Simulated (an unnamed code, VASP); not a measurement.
# HgPbO3 at 2 levels of theory: results, times and hardware

The system is a crystal of composition HgPbO3. A relaxation of cell and atoms at the r²SCAN+rVV10 level (10 atoms, 6×6×6 k mesh) needed 51 s in the unnamed code, on 4 threads of an Arm Neoverse V2.

Starting cell: 10 atoms, space group I4/mcm, edges of 5.826 Å, angles of 119.8°, 119.8° and 90.4°, 14.03 Å³ per atom. Relaxation of cell and atoms, run with the unnamed code. Settings: plane waves to 500 eV with PAW; a 6×6×6 k mesh; no spin polarisation. r²SCAN+rVV10 took 51 s on 4 threads of an Arm Neoverse V2. Result: relaxed volume 13.86 Å³/atom, gap 0.11 eV.

Starting cell: 10 atoms, space group I4/mcm, edges of 5.873 Å, angles of 120°, 120° and 90°, 14.33 Å³ per atom. Relaxation of cell and atoms, run with VASP 6.6.1. Settings: plane waves to 600 eV with PAW (Hg, O, Pb_d); a 4×4×4 k mesh; no spin polarisation; PBE, with 1 MPI rank on an Intel Xeon Platinum 8488C (Sapphire Rapids). Result: relaxed volume 15.04 Å³/atom, no gap.

The r²SCAN+rVV10 run was launched with `dft run input.yaml --threads 4 --pin off --max-ram 4608MiB --backend cpu --events-out ev --progress --plain --runs-dir out`.

Times are wall-clock times, each measured once on a shared host, where other jobs can slow it. The unnamed code was a development build of December 2026, and later builds may differ in speed. Gaps are read on the k mesh, which can miss the band edges. Results belong to these settings; their convergence is not shown here.
